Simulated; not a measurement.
Si21SbH28: results and run times by method

Si21SbH28 has 50 atoms, and is taken here as neutral and with spin multiplicity 2. A run at the PBE0-D4/def2-SVP level (544 basis functions) needed 5.0 s, on one NVIDIA H100 GPU and 2 threads of an AMD EPYC 7R13 (Zen 3), building on an earlier run.

Neighbour distances: Si–Sb 2.60 Å, Si–Si 2.34 to 2.36 Å, Si–H 1.51 Å. Single points, run with an electronic-structure code. Settings: def2-SVP (544 functions); unrestricted; no search from other starts; density fitting; core potential; started from an earlier run. Each run used one NVIDIA H100 GPU and 2 threads of an AMD EPYC 7R13 (Zen 3).

Method      Energy (hartree)  Dipole (D)  Wall time  Notes
PBE-D4      −6331.75344       1.07        6.5 s      also forces
r²SCAN-D4   −6334.40720       –           7.5 s
HF          −6321.37558       –           5.0 s
PBE0-D4     −6332.38645       –           5.0 s
r²SCAN0-D4  −6334.31125       –           13 s

No ratio to PBE-D4 is drawn for r²SCAN-D4, PBE0-D4 or r²SCAN0-D4, since the runs differ in settings.

The PBE0-D4 run was launched with:
    dft run in.yaml --threads 2 --pin off --events-out ev --progress --plain --max-ram 22528MiB --backend cuda --devices 0, --max-vram 18GiB

Times are wall-clock times, each measured once on a shared host, where other jobs can slow it. Other jobs may have used the GPU too. The program was a development build of December 2026, and later builds may differ in speed. The results hold for the settings shown, and need not be converged.
